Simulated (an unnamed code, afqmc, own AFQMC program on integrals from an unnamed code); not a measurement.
# How long does CCSD(T) take for MgSi?

MgSi has 2 atoms, and is taken here as neutral and with spin multiplicity 3, which need not be its ground state. A run at the CCSD(T)/def2-QZVPP level (133 basis functions) needed 31 s in the unnamed code, on 4 threads of an Arm Neoverse V1.

Neighbour distances: Mg–Si 2.53 Å. Single points, computed with the unnamed code.

| Method | Basis | Energy (hartree) | Correlation energy (hartree) | Wall time | Hardware | Notes |
| --- | --- | --- | --- | --- | --- | --- |
| BLYP | def2-QZVPP (133 functions) | −489.51212 | – | 9.0 s | 1 thread, Arm Neoverse V1 | unrestricted |
| PBE | def2-QZVPP (133 functions) | −489.23181 | – | 8.5 s | 1 thread, Arm Neoverse V1 | unrestricted |
| B97M-V | def2-QZVPP (133 functions) | −489.37361 | – | 28 s | 1 thread, Arm Neoverse V1 | unrestricted |
| r²SCAN | def2-QZVPP (133 functions) | −489.44190 | – | 20 s | 1 thread, Arm Neoverse V1 | unrestricted |
| HF | def2-QZVPP (133 functions) | −488.49983 | – | 14 s | 1 thread, Arm Neoverse V1 | unrestricted |
| B3LYP | def2-QZVPP (133 functions) | −489.53610 | – | 13 s | 1 thread, Arm Neoverse V1 | unrestricted |
| PBE0 | def2-QZVPP (133 functions) | −489.27013 | – | 7.0 s | 1 thread, Arm Neoverse V1 | unrestricted |
| ωB97M-V | def2-QZVPP (133 functions) | −489.45952 | – | 23 s | 1 thread, Arm Neoverse V1 | unrestricted |
| B2PLYP | def2-QZVPP (133 functions) | −489.25872 | – | 12 s | 1 thread, Arm Neoverse V1 | 10 frozen orbitals; unrestricted |
| RPA@PBE | cc-pVDZ (36 functions) | −488.64450 | −0.18779 | 2.0 s | 1 thread, AMD EPYC 9R45 (Zen 5) | 10 frozen orbitals; unrestricted |
| CCSD(T) | def2-QZVPP (133 functions) | −488.62283 | −0.12299 | 31 s | 4 threads, Arm Neoverse V1 | 10 frozen orbitals; unrestricted |
| CCSDT(Q) | cc-pVDZ (36 functions) | −488.58666 | −0.12705 | 14 s | 1 thread, Intel Xeon Platinum 8259CL (Cascade Lake) | 10 frozen orbitals; restricted open-shell |
| full CI | cc-pVDZ (36 functions) | −488.58674 | – | 11 s | 1 thread, AMD EPYC 9R45 (Zen 5) | 10 frozen orbitals; restricted open-shell |

No ratio to PBE/def2-QZVPP is drawn for the higher levels, because of different hardware or settings or searches for a lower state. ⟨S²⟩ of the unrestricted determinant reaches 2.73, against 2.00 for a pure spin state. The T1 diagnostic reaches 0.086, so coupled cluster is less dependable here than usual.

The geometry is the same as above. Single point, run with afqmc (an in-house AFQMC program). Settings: cc-pVDZ (36 functions); unrestricted; 6 correlated electrons; integrals made beforehand. AFQMC/HF (phaseless, with the HF trial state; statistical error 0.97 millihartree) result: energy −488.58816 hartree.

The CCSD(T)/def2-QZVPP run was launched with `dft run in.yaml --threads 4 --pin off --events-out ev --progress --plain --max-ram 9574MiB`.

Times are wall-clock times, each measured once on a shared host, where other jobs can slow it. The times of the unnamed code are those of a development build of December 2026. Unless noted, its times include a search for a lower state from other starts. Results belong to these settings; their convergence is not shown here.
